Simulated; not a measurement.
# How long does CCSD(T) take for CH2BF2?

CH2BF2 has 6 atoms, and is taken here with a charge of +1 and with spin multiplicity 1. A run at the CCSD(T)/def2-TZVPP level (152 basis functions) took 22 s, on 2 threads of an Arm Neoverse V1. Every run below took under a minute.

Neighbour distances: C–F 1.36 Å, B–F 1.22 Å, B–C 1.54 Å, C–H 1.10 Å. Single points, run with an electronic-structure code. Settings: def2-TZVPP (152 functions). Hardware for each run: 2 threads of an Arm Neoverse V1.

| Method | Energy (hartree) | Correlation energy (hartree) | HOMO–LUMO gap (eV) | Wall time | Notes |
| --- | --- | --- | --- | --- | --- |
| PBE-D4 | −263.36066 | – | – | 1.2 s |  |
| r²SCAN-D4 | −263.51607 | – | – | 2.1 s |  |
| B3LYP-D4 | −263.64829 | – | – | 1.6 s |  |
| PBE0-D4 | −263.36655 | – | 7.91 | 1.4 s |  |
| ωB97M-V | −263.56527 | – | – | 4.6 s |  |
| CCSD(T) | −263.18689 | −0.76575 | – | 22 s | 4 frozen orbitals |

On like hardware and at like settings, r²SCAN-D4 took about 1.8 times as long as PBE-D4, ωB97M-V about 3.8 times and CCSD(T) about 18 times.

The CCSD(T) run was launched with `dft run in.yaml --threads 2 --pin off --events-out ev --progress --plain --max-ram 4352MiB`.

Each time is the wall time of a single run on a shared host, where other jobs can slow it. The program was a development build of December 2026, and later builds may differ in speed. Unless noted, its times include a search for a lower state from other starts. Results belong to these settings; their convergence is not shown here.
